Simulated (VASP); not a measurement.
Cu3Sn4O12 at 2 levels of theory: results, times and hardware

The system is a crystal of composition Cu3Sn4O12. A run at the r²SCAN level (19 atoms, 6×6×6 k mesh) finished in 27 min in VASP, with 1 MPI rank on an Intel Xeon 6975P-C (Granite Rapids).

Cell: 19 atoms, space group Im-3, edges of 6.666 Å, angles of 109.5°, 12.00 Å³ per atom. Single points with forces, stress and field gradients, run with VASP 6.6.1. Settings: plane waves to 520 eV with PAW (Cu, O, Sn_d); a 6×6×6 k mesh; no spin polarisation.

Method  Gap (eV)  Pressure (GPa)  Largest force (eV/Å)  Wall time  Hardware
PBE     none      0.1             0.020                 13 min     1 MPI rank, AMD EPYC 9R45 (Zen 5)
r²SCAN  none      −7.1            0.051                 27 min     1 MPI rank, Intel Xeon 6975P-C (Granite Rapids)

No ratio is drawn from the two times, since the runs differ in hardware and settings. The time of r²SCAN includes a first step with PBE, which took 7.2 min.

Each step of the r²SCAN run was launched with:
    mpirun -np 1 vasp_std > vasp.out

Each time is the wall time of a single run on a shared host, where other jobs can slow it. The results hold for the settings shown, and need not be converged.
